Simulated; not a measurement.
C2H7NSn: results and run times by method

C2H7NSn (SMILES C[CH2][Sn][NH2]) has 11 atoms, and is taken here as neutral and with spin multiplicity 3, which need not be its ground state. A run at the PBE0/def2-TZVPD level (230 basis functions) finished in 14 s, on 2 threads of an Arm Neoverse V1. Every run below took under a minute.

Neighbour distances include: Sn–N 2.03 Å, Sn–C 2.22 Å, C–C 1.53 Å, N–H 1.01 to 1.02 Å. Single point, run with an electronic-structure code. Settings: def2-TZVPD (230 functions); unrestricted; core potential. PBE0 took 14 s on 2 threads of an Arm Neoverse V1. Result: energy −349.29507 hartree.

Another geometry was used too. Neighbour distances include: Sn–N 2.03 Å, Sn–C 2.29 Å, C–C 1.52 Å, N–H 1.01 Å. Single point, run with an electronic-structure code. Settings: def2-SVP (103 functions); unrestricted; no search from other starts; core potential. r²SCAN-D4 took 3.9 s on 2 threads of an Arm Neoverse V1. Result: energy −349.28119 hartree.

The PBE0/def2-TZVPD run was launched with:
    dft run input.yaml --threads 2 --pin off --max-ram 5220MiB --events-out events.jsonl --progress --plain --runs-dir runs

Each time is the wall time of a single run on a host shared with other jobs, which makes it rough. The program was a development build of December 2026, and later builds may differ in speed. Unless noted, its times include a search for a lower state from other starts. Results belong to these settings; their convergence is not shown here.
